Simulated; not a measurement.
# Timings for In2As2: PBE, MP2 and more

In2As2 has 4 atoms, and is taken here as neutral and with spin multiplicity 3, which need not be its ground state. A run at the MP2/def2-TZVP level (196 basis functions) needed 12 s, on 4 threads of an Arm Neoverse V1, building on an earlier run.

Neighbour distances: In–As 2.97 Å, As–As 2.34 Å. Single points, computed with an electronic-structure code. Settings: def2-TZVP (196 functions); unrestricted; no search from other starts; core potential; started from an earlier run. Each run used 4 threads of an Arm Neoverse V1.

| Method | Energy (hartree) | Correlation energy (hartree) | Wall time | Notes |
| --- | --- | --- | --- | --- |
| PBE-D4 | −4851.46740 | – | 4.6 s |  |
| r²SCAN-D4 | −4852.23682 | – | 11 s |  |
| HF | −4846.90962 | – | 10 s |  |
| PBE0-D4 | −4851.57708 | – | 9.0 s |  |
| ωB97M-V | −4851.74965 | – | 26 s |  |
| MP2 | −4847.95332 | −1.04370 | 12 s | 26 frozen orbitals |

No ratio to PBE-D4 is drawn for the higher levels, because of a start from an earlier run.

The MP2 run was launched with `dft run in.yaml --threads 4 --pin off --events-out ev --progress --plain --max-ram 4787MiB`.

Each time is the wall time of a single run on a host shared with other jobs, which makes it rough. The program was a development build of December 2026, and later builds may differ in speed. The results hold for the settings shown, and need not be converged.
